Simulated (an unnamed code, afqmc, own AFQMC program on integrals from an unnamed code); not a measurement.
# RuO at 12 levels of theory: results, times and hardware

RuO has 2 atoms, and is taken here as neutral and with spin multiplicity 3, which need not be its ground state. A run at the CCSDT(Q)/def2-TZVP level (71 basis functions) finished in 38 s in the unnamed code, on one NVIDIA H100 GPU and 1 thread of an AMD EPYC 7R13 (Zen 3).

Neighbour distances: Ru–O 1.61 Å. Single points, computed with the unnamed code. Settings: core potential.

| Method | Basis | Energy (hartree) | Correlation energy (hartree) | Dipole (D) | Wall time | Hardware | Notes |
| --- | --- | --- | --- | --- | --- | --- | --- |
| PBE | def2-TZVPP (87 functions) | −170.02451 | – | – | 29 s | 1 thread, AMD EPYC 7R13 (Zen 3) | unrestricted |
| r²SCAN | def2-TZVPP (87 functions) | −170.07056 | – | 2.66 | 37 s | 1 thread, AMD EPYC 7R13 (Zen 3) | unrestricted; also forces |
| HF | def2-TZVPP (87 functions) | −168.91968 | – | – | 28 s | 1 thread, AMD EPYC 7R13 (Zen 3) | unrestricted |
| B3LYP | def2-TZVPP (87 functions) | −170.09294 | – | – | 31 s | 1 thread, AMD EPYC 7R13 (Zen 3) | unrestricted |
| HSE06 | def2-TZVPP (87 functions) | −169.96111 | – | – | 30 s | 1 thread, AMD EPYC 7R13 (Zen 3) | unrestricted |
| ωB97M-V | def2-TZVPP (87 functions) | −169.94119 | – | 3.47 | 48 s | 1 thread, AMD EPYC 7R13 (Zen 3) | unrestricted; also forces |
| B2PLYP | def2-TZVPP (87 functions) | −169.82858 | – | – | 1.7 min | 1 thread, AMD EPYC 7R13 (Zen 3) | 5 frozen orbitals; unrestricted |
| B2PLYP | def2-QZVPP (145 functions) | −169.84765 | – | – | 10 s | 1 × NVIDIA H100 + 2 threads, AMD EPYC 7R13 (Zen 3) | 5 frozen orbitals; unrestricted |
| MP2 | def2-SVP (45 functions) | −169.28187 | −0.49057 | – | 12 s | 1 thread, Arm Neoverse V2 | 1 frozen orbital; unrestricted; also forces |
| RPA@PBE | def2-TZVPP (87 functions) | −169.62931 | −0.77074 | – | 34 s | 1 thread, AMD EPYC 7R13 (Zen 3) | 5 frozen orbitals; unrestricted |
| CCSD(T) | def2-SVP (45 functions) | −169.31845 | −0.55708 | – | 23 s | 1 thread, Arm Neoverse V2 | 1 frozen orbital; restricted open-shell; density fitting; also forces |

No ratio to PBE/def2-TZVPP is drawn for the higher levels, because of different hardware or settings or searches for a lower state. ⟨S²⟩ of the unrestricted determinant reaches 3.08, against 2.00 for a pure spin state.

Another geometry was used too. Neighbour distances: Ru–O 1.35 Å. The geometry need not be a minimum. Single point, computed with afqmc (an in-house AFQMC program). Settings: def2-TZVP (71 functions); unrestricted; 14 correlated electrons; integrals made beforehand; AFQMC/CISD (phaseless, with the CISD trial state; statistical error 0.29 millihartree). Result: energy −169.23319 hartree.

The geometry is the same as just above. Single points, run with the unnamed code. Settings: def2-TZVP (71 functions); unrestricted; core potential.

| Method | Energy (hartree) | Correlation energy (hartree) | Wall time | Hardware | Notes |
| --- | --- | --- | --- | --- | --- |
| PBE | −169.87027 | – | 12 s | 1 thread, AMD EPYC 7R13 (Zen 3) |  |
| CCSDT(Q) | −169.23514 | −0.47242 | 38 s | 1 × NVIDIA H100 + 1 thread, AMD EPYC 7R13 (Zen 3) | 5 frozen orbitals |

No ratio is drawn from the two times, since the runs differ in hardware.

The CCSDT(Q)/def2-TZVP run was launched with `dft run in.yaml --threads 1 --pin off --events-out ev --progress --plain --max-ram 16896MiB --backend cuda --devices 0, --max-vram 18GiB`.

Each time is the wall time of a single run on a shared host, where other jobs can slow it. Other jobs may have used the GPU too. The unnamed code was a development build of December 2026, and later builds may differ in speed. Unless noted, its times include a search for a lower state from other starts. The results hold for the settings shown, and need not be converged.
